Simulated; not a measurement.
# CH2BBrF at 3 levels of theory: results, times and hardware

CH2BBrF (SMILES FC[B+]Br) has 6 atoms, and is taken here with a charge of +1 and with spin multiplicity 1. A run at the CCSD(T)/def2-TZVP level (153 basis functions) took 2.3 min, on 1 thread of an AMD EPYC (Zen 3). Every run below took under five minutes.

Neighbour distances: B–Br 1.72 Å, C–F 1.37 Å, B–C 1.52 Å, C–H 1.11 Å. Single points, run with an electronic-structure code. Each run used 1 thread of an AMD EPYC (Zen 3).
- r²SCAN-D4 (def2-SVP, 84 functions; no search from other starts): 4.5 s; energy −2737.29788 hartree, HOMO–LUMO gap 4.36 eV
- HF (STO-3G, 35 functions): 0.64 s; energy −2705.40731 hartree

No ratio is drawn from the two times, since the runs differ in settings.

Another geometry was used too. Neighbour distances: B–Br 1.75 Å, C–F 1.36 Å, B–C 1.53 Å, C–H 1.11 Å. Single point, computed with an electronic-structure code. Settings: def2-TZVP (153 functions). CCSD(T) (12 frozen orbitals) took 2.3 min on 1 thread of an AMD EPYC (Zen 3). Result: energy −2736.14086 hartree, correlation energy −0.80202 hartree.

The CCSD(T)/def2-TZVP run was launched with `dft run input.yaml --threads 1 --pin off --max-ram 2610MiB --events-out events.jsonl --progress --plain --runs-dir runs`.

Each time is the wall time of a single run on a shared host, where other jobs can slow it. The program was a development build of December 2026, and later builds may differ in speed. Unless noted, its times include a search for a lower state from other starts. Results belong to these settings; their convergence is not shown here.
